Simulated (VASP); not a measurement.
# How long does r²SCAN take for B27N26O?

The system is a supercell of composition B27N26O with a charge of +1 per cell. A run at the r²SCAN level (54 atoms, 3×3×3 k mesh) finished in 18 min in VASP, with 1 MPI rank on an Intel Xeon.

Cell: 54 atoms, edges of 7.669 Å, angles of 60°, 5.91 Å³ per atom. Single points with forces and stress, run with VASP 6.6.1. Settings: no spin polarisation.

| Method | Basis | k mesh | Largest force (eV/Å) | Wall time | Hardware | Notes |
| --- | --- | --- | --- | --- | --- | --- |
| PBE | PAW (B, N, O), 520 eV | 4×4×4 | 0.008 | 16 min | 1 MPI rank, AMD EPYC (Zen 5) | also fields on a grid |
| r²SCAN | PAW (B, N, O), 580 eV | 3×3×3 | 0.044 | 18 min | 1 MPI rank, Intel Xeon | also field gradients |

No cost ratio is given, since the runs differ in hardware and settings. The time of r²SCAN includes a first step with PBE, which took 6.2 min.

Each step of the r²SCAN run was launched with `mpirun -np 1 vasp_std > vasp.out`.

Times are wall-clock times, each measured once on a shared host, where other jobs can slow it. Results belong to these settings; their convergence is not shown here.
